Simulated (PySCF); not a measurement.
# What PBE and B3LYP cost for C15H12NO3

C15H12NO3 (SMILES O=C(c1ccccc1)c1ccc2n1CCC2C(=O)[O-]) has 31 atoms, and is taken here with a charge of −1 and with spin multiplicity 1. An NMR calculation at the B3LYP/pcSseg-1 level (383 basis functions) needed 3.8 min in PySCF, on 1 thread of an Intel Xeon Platinum 8375C (Ice Lake). Every run below took under ten minutes.

Neighbour distances: C–O 1.22 to 1.24 Å, C–N 1.34 to 1.44 Å, C–C 1.38 to 1.68 Å, C–H 1.07 to 1.09 Å. NMR calculations, run with PySCF 2.14.0 (with in-house routines). Settings: pcSseg-1 (383 functions); density fitting. Hardware for each run: 1 thread of an Intel Xeon Platinum 8375C (Ice Lake).
- PBE: 4.9 min; mean C shielding 61.8 ppm, mean H shielding 25.94 ppm, HOMO–LUMO gap 1.40 eV
- B3LYP: 3.8 min; mean C shielding 58.2 ppm, mean H shielding 26.16 ppm, HOMO–LUMO gap 2.89 eV
- PBE0 (also fields on a grid): 4.0 min; mean C shielding 64.1 ppm, mean H shielding 25.96 ppm, HOMO–LUMO gap 3.23 eV

At the same numerical settings on the same kind of machine, B3LYP took about 0.79 times as long as PBE. A ratio under one can come from fewer iterations or a quieter host. No ratio to PBE is drawn for PBE0, since the runs differ in settings.

Times are wall-clock times, each measured once on a shared host, where other jobs can slow it. Results belong to these settings; their convergence is not shown here.
